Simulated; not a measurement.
# The cost of calculations on GaAlHCl

GaAlHCl has 4 atoms, and is taken here as neutral and with spin multiplicity 1. A run at the CCSDT(Q)/cc-pVDZ level (68 basis functions) needed 19 s, on 1 thread of an Arm Neoverse V2.

Neighbour distances: Ga–Al 2.36 Å, Al–Cl 2.10 Å, Ga–H 1.57 Å. Single points, run with an electronic-structure code. Settings: cc-pVDZ (68 functions). Each run used 1 thread of an Arm Neoverse V2.

| Method | Energy (hartree) | Correlation energy (hartree) | Dipole (D) | Wall time | Notes |
| --- | --- | --- | --- | --- | --- |
| LDA | −2622.47894 | – | – | 6.5 s | unrestricted |
| PBE | −2627.44154 | – | – | 15 s | unrestricted |
| r²SCAN | −2627.98964 | – | 1.20 | 30 s | unrestricted; also forces |
| HF | −2625.23412 | – | – | 8.0 s | unrestricted |
| B3LYP | −2628.14460 | – | – | 16 s | unrestricted |
| BHLYP | −2628.03483 | – | – | 15 s | unrestricted |
| PBE0 | −2627.54117 | – | 1.41 | 20 s | unrestricted; also forces |
| B2PLYP | −2627.37106 | – | – | 24 s | 24 frozen orbitals; unrestricted |
| MP2 | −2625.45927 | −0.22515 | – | 12 s | 24 frozen orbitals; unrestricted |
| RPA@PBE | −2625.62262 | −0.42897 | – | 22 s | 24 frozen orbitals; unrestricted |
| MRCISD+Q(8,8) | −2625.50663 | – | – | 46 s | frozen core |
| BCCD | −2625.49904 | −0.26492 | – | 43 s | 24 frozen orbitals; unrestricted |
| CCSD(T) | −2625.52952 | −0.29550 | – | 60 s | 19 frozen orbitals; unrestricted; density fitting |
| CCSDT(Q) | −2625.51020 | −0.29041 | – | 19 s | 24 frozen orbitals |

On like hardware and at like settings, CCSDT(Q) took about 0.41 times as long as MRCISD+Q(8,8). A ratio under one can come from fewer iterations or a quieter host. No ratio to MRCISD+Q(8,8) is drawn for BCCD or CCSD(T), since the runs differ in settings. ⟨S²⟩ of the unrestricted determinant reaches 0.90, against 0.00 for a pure spin state. MP2 gives 85 % of the correlation energy of BCCD. The T1 diagnostic reaches 0.096, so coupled cluster is less dependable here than usual.

The CCSDT(Q) run was launched with `dft run in.yaml --threads 1 --pin off --events-out ev --progress --plain --max-ram 2393MiB`.

Each time is the wall time of a single run on a host shared with other jobs, which makes it rough. The times of the program are those of a development build of December 2026. Unless noted, its times include a search for a lower state from other starts. The results hold for the settings shown, and need not be converged.
